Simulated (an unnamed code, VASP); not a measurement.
# Timings for Ag15: r²SCAN

The system is a slab of composition Ag15. A run at the r²SCAN+rVV10 level (15 atoms, 9×9×1 k mesh) finished in 5.6 s in the unnamed code, on one NVIDIA H100 GPU and 2 threads of an AMD EPYC 7R13 (Zen 3).

Cell: 15 atoms, edges of 4.910, 4.910 and 26.314 Å, angles of 90°, 90° and 120°. Single point with forces, run with the unnamed code. Settings: plane waves to 500 eV with PAW (an earlier set); a 9×9×1 k mesh; no spin polarisation. r²SCAN+rVV10 took 5.6 s on one NVIDIA H100 GPU and 2 threads of an AMD EPYC 7R13 (Zen 3). Result: no gap, largest force 0.019 eV/Å.

Another structure of this composition: 15 atoms, edges of 4.086, 2.889 and 34.225 Å, angles of 90°. Single point with forces and stress, computed with VASP 6.6.1. Settings: plane waves to 400 eV with PAW (Ag); a 10×14×1 k mesh; no spin polarisation; PBE. Result: no gap.

Each time is the wall time of a single run on a shared host, where other jobs can slow it. Other jobs may have used the GPU too. The times of the unnamed code are those of a development build of December 2026. The results hold for the settings shown, and need not be converged.
